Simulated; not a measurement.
# The cost of calculations on Si2H4OF2

Si2H4OF2 has 9 atoms, and is taken here as neutral and with spin multiplicity 1. A run at the CCSD(T)/def2-TZVPP level (233 basis functions) needed 3.9 s, on one NVIDIA H100 GPU and 4 threads of an AMD EPYC 7R13 (Zen 3). Every run below took under a minute.

Neighbour distances: Si–F 1.58 Å, Si–O 1.60 to 1.64 Å, Si–H 1.46 to 1.48 Å. The geometry need not be a minimum. Single points, run with an electronic-structure code.

| Method | Basis | Energy (hartree) | Correlation energy (hartree) | HOMO–LUMO gap (eV) | Wall time | Hardware | Notes |
| --- | --- | --- | --- | --- | --- | --- | --- |
| BLYP-D4 | def2-TZVPP (233 functions) | −856.65424 | – | – | 2.3 s | 4 threads, AMD EPYC 7R13 (Zen 3) |  |
| PBE-D4 | def2-TZVPP (233 functions) | −856.09835 | – | – | 2.3 s | 4 threads, AMD EPYC 7R13 (Zen 3) |  |
| B97M-V | def2-TZVPP (233 functions) | −856.43388 | – | – | 7.5 s | 4 threads, AMD EPYC 7R13 (Zen 3) |  |
| r²SCAN-D4 | def2-TZVPP (233 functions) | −856.50900 | – | – | 3.3 s | 4 threads, AMD EPYC 7R13 (Zen 3) |  |
| B3LYP-D4 | def2-TZVPP (233 functions) | −856.73493 | – | – | 3.8 s | 4 threads, AMD EPYC 7R13 (Zen 3) |  |
| PBE0-D4 | def2-TZVPP (233 functions) | −856.16073 | – | 9.41 | 3.9 s | 4 threads, AMD EPYC 7R13 (Zen 3) |  |
| ωB97M-V | def2-TZVPP (233 functions) | −856.56512 | – | – | 10 s | 4 threads, AMD EPYC 7R13 (Zen 3) |  |
| B2PLYP | def2-TZVPP (233 functions) | −856.29126 | – | – | 7.5 s | 4 threads, AMD EPYC 7R13 (Zen 3) | 13 frozen orbitals |
| MP2 | def2-QZVPP (431 functions) | −855.42846 | −1.05677 | – | 2.8 s | 1 × NVIDIA H100 + 4 threads, AMD EPYC 7R13 (Zen 3) | 13 frozen orbitals |
| RPA@PBE | def2-TZVPP (233 functions) | −855.80630 | −1.53965 | – | 7.0 s | 4 threads, AMD EPYC 7R13 (Zen 3) | 13 frozen orbitals |
| CCSD(T) | def2-TZVPP (233 functions) | −855.36660 | −1.02825 | – | 3.9 s | 1 × NVIDIA H100 + 4 threads, AMD EPYC 7R13 (Zen 3) | 13 frozen orbitals |

No ratio to PBE-D4/def2-TZVPP is drawn for the higher levels, because of different hardware or settings or possibly different loads on the hosts. A busy host probably lengthened several of these runs.

Neighbour distances at the start: Si–F 1.59 to 1.61 Å, Si–O 1.65 to 1.66 Å, Si–H 1.46 to 1.48 Å. Geometry optimisation, computed with an electronic-structure code. Settings: def2-TZVP (191 functions). PBE0-D4 took 12 s on one NVIDIA H100 GPU and 4 threads of an AMD EPYC 7R13 (Zen 3). Result: energy −856.15989 hartree, dipole 1.47 D.

The CCSD(T)/def2-TZVPP run was launched with `dft run in.yaml --threads 4 --pin off --events-out ev --progress --plain --max-ram 46080MiB --backend cuda --devices 0, --max-vram 37GiB`.

Times are wall-clock times, each measured once on a host shared with other jobs, which makes it rough. Other jobs may have used the GPU too. The times of the program are those of a development build of December 2026. Unless noted, its times include a search for a lower state from other starts. The results hold for the settings shown, and need not be converged.
